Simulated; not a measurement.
# TaN3H6S: results and run times by method

TaN3H6S (SMILES [NH2][Ta]([NH2])([NH2])=[S]) has 11 atoms, and is taken here as neutral and with spin multiplicity 1. A run at the CCSD(T)/def2-TZVPP level (275 basis functions) finished in 6.8 min, on 4 threads of an Arm Neoverse V1. Every run below took under ten minutes.

Neighbour distances: Ta–S 2.18 Å, Ta–N 1.98 Å, N–H 1.01 Å. Single points, run with an electronic-structure code. Settings: core potential. Each run used 4 threads of an Arm Neoverse V1.

| Method | Basis | Energy (hartree) | Correlation energy (hartree) | HOMO–LUMO gap (eV) | Dipole (D) | Wall time | Notes |
| --- | --- | --- | --- | --- | --- | --- | --- |
| LDA | def2-TZVPP (275 functions) | −620.52316 | – | 4.25 | – | 2.1 s |  |
| revPBE-D4 | def2-TZVPP (275 functions) | −623.32435 | – | 4.28 | – | 2.6 s |  |
| B97M-V | def2-TZVPP (275 functions) | −623.23501 | – | 4.80 | – | 12 s |  |
| r²SCAN-D4 | def2-TZVPP (275 functions) | −623.27887 | – | 4.69 | 4.60 | 7.0 s | also forces |
| HSE06-D4 | def2-TZVPP (275 functions) | −623.00521 | – | 5.46 | – | 4.2 s |  |
| PBE0-D4 | def2-TZVPP (275 functions) | −623.02235 | – | 6.23 | – | 4.0 s |  |
| ωB97X-V | def2-TZVPP (275 functions) | −623.20564 | – | 10.62 | – | 12 s |  |
| B2PLYP | def2-TZVPP (275 functions) | −622.99565 | – | – | – | 7.5 s | 8 frozen orbitals |
| MP2 | def2-QZVPP (502 functions) | −622.39994 | −1.34936 | – | – | 25 s | 8 frozen orbitals |
| RPA@PBE | def2-TZVPP (275 functions) | −622.84888 | −1.89500 | – | – | 8.5 s | 8 frozen orbitals |
| CCSD(T) | def2-TZVPP (275 functions) | −622.33730 | −1.30688 | – | – | 6.8 min | 8 frozen orbitals |

On like hardware and at like settings, B2PLYP/def2-TZVPP took about 3.5 times as long as LDA/def2-TZVPP, RPA@PBE/def2-TZVPP about 4.0 times and CCSD(T)/def2-TZVPP about 190 times. No ratio to LDA/def2-TZVPP is drawn for r²SCAN-D4/def2-TZVPP or MP2/def2-QZVPP, since the runs differ in settings.

The CCSD(T)/def2-TZVPP run was launched with `dft run in.yaml --threads 4 --pin off --events-out ev --progress --plain --max-ram 11315MiB`.

Each time is the wall time of a single run on a host shared with other jobs, which makes it rough. The times of the program are those of a development build of December 2026. Unless noted, its times include a search for a lower state from other starts. Results belong to these settings; their convergence is not shown here.
